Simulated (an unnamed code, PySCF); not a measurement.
C6H8FN at 6 levels of theory: results, times and hardware

C6H8FN (SMILES N#CC1CCCC1F) has 16 atoms, and is taken here as neutral and with spin multiplicity 1. A run at the CCSD(T)/def2-SVP level (152 basis functions) needed 92 s in the unnamed code, on 2 threads of an Arm Neoverse V1.

Neighbour distances: C–F 1.38 Å, C–N 1.14 Å, C–C 1.44 to 1.54 Å, C–H 1.09 to 1.10 Å. NMR calculations, computed with PySCF 2.14.0 (with in-house routines). Settings: density fitting. Hardware for each run: 1 thread of an AMD EPYC 9R14 (Zen 4).

Method     Basis                        Mean C shielding (ppm)  Mean H shielding (ppm)  HOMO–LUMO gap (eV)  Notes
KT2        6-31G* (128 functions)       141.1                   29.69                   7.38                continuum solvent, tetrahydrofuran; also field gradients
CAM-B3LYP  pcseg-1 (152 functions)      135.8                   29.53                   11.98
PBE0       aug-cc-pVDZ (256 functions)  140.4                   29.26                   8.64                also field gradients

No ratio to KT2/6-31G* is drawn for CAM-B3LYP/pcseg-1 or PBE0/aug-cc-pVDZ, since the runs differ in settings.

Another geometry was used too. Neighbour distances: C–F 1.40 Å, C–N 1.17 Å, C–C 1.46 to 1.55 Å, C–H 1.11 Å. Single points, computed with the unnamed code. Each run used 2 threads of an Arm Neoverse V1.

Method   Basis                       Energy (hartree)  Correlation energy (hartree)  Wall time  Notes
MP2      def2-TZVPP (360 functions)  −387.32075        −1.42886                      22 s       8 frozen orbitals
CCSD(T)  def2-SVP (152 functions)    −386.70576        −1.25570                      92 s       8 frozen orbitals

No ratio is drawn from the two times, since the runs differ in settings.

Neighbour distances: C–F 1.38 Å, C–N 1.14 Å, C–C 1.44 to 1.54 Å, C–H 1.09 to 1.10 Å. Single point, computed with the unnamed code. Settings: def2-SVP (152 functions); no search from other starts. r²SCAN-D4 took 3.9 s on 2 threads of an Arm Neoverse V1. Result: energy −387.52629 hartree, HOMO–LUMO gap 8.06 eV.

The CCSD(T)/def2-SVP run was launched with:
    dft run input.yaml --threads 2 --pin off --max-ram 5220MiB --events-out events.jsonl --progress --plain --runs-dir runs

Times are wall-clock times, each measured once on a shared host, where other jobs can slow it. The times of the unnamed code are those of a development build of December 2026. Unless noted, its times include a search for a lower state from other starts. The results hold for the settings shown, and need not be converged.
